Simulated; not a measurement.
# Timings for Si2H: PBE, PBE0 and more

Si2H has 3 atoms, and is taken here as neutral and with spin multiplicity 2. A run at the PBE0-D4/def2-TZVP level (80 basis functions) took 6.5 s, on 4 threads of an Arm Neoverse V1. Every run below took under ten seconds.

Neighbour distances: Si–Si 2.27 Å, Si–H 1.49 Å. Single points, computed with an electronic-structure code. Settings: def2-TZVP (80 functions); unrestricted. Hardware for each run: 4 threads of an Arm Neoverse V1.
- PBE-D4 (no search from other starts; started from an earlier run): 2.0 s; energy −579.17703 hartree
- r²SCAN-D4 (no search from other starts; started from an earlier run): 4.0 s; energy −579.40892 hartree
- PBE0-D4: 6.5 s; energy −579.21936 hartree

No ratio to PBE-D4 is drawn for r²SCAN-D4 or PBE0-D4, because of different settings or a start from an earlier run.

The PBE0-D4 run was launched with `dft run in.yaml --threads 4 --pin off --events-out ev --progress --plain --max-ram 3916MiB`.

Each time is the wall time of a single run on a shared host, where other jobs can slow it. The times of the program are those of a development build of December 2026. Unless noted, its times include a search for a lower state from other starts. Results belong to these settings; their convergence is not shown here.
